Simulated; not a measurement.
# CHSi2Sn: results and run times by method

CHSi2Sn (SMILES [C]1[Si][Sn][SiH]1) has 5 atoms, and is taken here as neutral and with spin multiplicity 2. A run at the r²SCAN-D4/def2-SVP level (81 basis functions) needed 3.3 s, on 1 thread of an Intel Xeon 6975P-C (Granite Rapids). Every run below took under ten seconds.

Neighbour distances: Sn–Si 2.45 to 2.84 Å, Si–C 1.78 to 1.81 Å, Si–H 1.46 Å. Single points, run with an electronic-structure code. Settings: unrestricted. Hardware for each run: 1 thread of an Intel Xeon 6975P-C (Granite Rapids).

| Method | Basis | Energy (hartree) | Wall time | Notes |
| --- | --- | --- | --- | --- |
| r²SCAN-D4 | def2-SVP (81 functions) | −831.67607 | 3.3 s | no search from other starts; core potential |
| HF | STO-3G (51 functions) | −6572.29459 | 7.5 s |  |

No cost ratio is given, since the runs differ in settings. ⟨S²⟩ of the unrestricted determinant reaches 1.80, against 0.75 for a pure spin state.

The r²SCAN-D4/def2-SVP run was launched with `dft run input.yaml --threads 1 --pin off --max-ram 2610MiB --events-out events.jsonl --progress --plain --runs-dir runs`.

Times are wall-clock times, each measured once on a host shared with other jobs, which makes it rough. The program was a development build of December 2026, and later builds may differ in speed. Unless noted, its times include a search for a lower state from other starts. Results belong to these settings; their convergence is not shown here.
